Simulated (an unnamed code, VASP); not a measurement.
# The cost of calculations on Ag8S

The system is a crystal of composition Ag8S. A run at the r²SCAN level (9 atoms, 8×8×8 k mesh) finished in 6.1 min in the unnamed code, on 1 thread of an Arm Neoverse V2.

Cell: 9 atoms, space group Imm2, edges of 6.153 Å, angles of 122.7°, 117.3° and 90°, 18.25 Å³ per atom. Single point with forces, stress and field gradients, run with VASP 6.6.1. Settings: plane waves to 400 eV with PAW (Ag, S); an 8×8×8 k mesh; no spin polarisation; PBE with 1 MPI rank on an AMD EPYC (Zen 5). Result: no gap, pressure 10.3 GPa, largest force 0.041 eV/Å.

The cell is the same as above. Single point with forces, stress, populations and field gradients, run with the unnamed code. Settings: plane waves to 500 eV with PAW; an 8×8×8 k mesh; no spin polarisation. r²SCAN took 6.1 min on 1 thread of an Arm Neoverse V2. Result: no gap, pressure 8.6 GPa, largest force 0.310 eV/Å.

The r²SCAN run was launched with `dft run input.yaml --threads 1 --pin off --max-ram 3072MiB --backend cpu --events-out ev --progress --plain --runs-dir out`.

Times are wall-clock times, each measured once on a host shared with other jobs, which makes it rough. The times of the unnamed code are those of a development build of December 2026. Results belong to these settings; their convergence is not shown here.
